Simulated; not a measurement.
# What PBEsol and HSE06 cost for Ga15AlO24

The system is a periodic cell of composition Ga15AlO24. A run at the HSE06 level (160 atoms, 1×1×1 k mesh) needed 95 s, on one NVIDIA GB200 GPU and 8 threads of an Arm Neoverse V2. Every run below took under five minutes.

Cell: 160 atoms, space group P1, edges of 12.268, 12.149 and 11.588 Å, angles of 90°, 103.7° and 90°, 10.49 Å³ per atom. Single point with forces, populations and analysis of states, computed with an electronic-structure code. Settings: plane waves to 420 eV with PAW; a 1×1×1 k mesh; no spin polarisation. HSE06 took 95 s on one NVIDIA GB200 GPU and 8 threads of an Arm Neoverse V2. Result: gap 4.25 eV, largest force 0.230 eV/Å.

Starting cell: 160 atoms, space group P1, edges of 12.250, 12.158 and 11.600 Å, angles of 90°, 103.7° and 90°, 10.49 Å³ per atom. Relaxation of the atoms and part of the cell, computed with an electronic-structure code. Further output: populations. Settings: plane waves to 420 eV with PAW; a 1×1×1 shifted k mesh; no spin polarisation. PBEsol took 6.8 s on one NVIDIA GB200 GPU and 8 threads of an Arm Neoverse V2. Result: relaxed volume 10.49 Å³/atom, gap 4.09 eV.

The HSE06 run was launched with `dft run in.yaml --threads 8 --pin off --max-ram 118750MiB --runs-dir r --events-out ev --progress --plain --backend cuda --devices 0, --max-vram 170GiB`.

Times are wall-clock times, each measured once on a host shared with other jobs, which makes it rough. Other jobs may have used the GPU too. The program was a development build of December 2026, and later builds may differ in speed. Gaps are read on the k mesh, which can miss the band edges. Results belong to these settings; their convergence is not shown here.
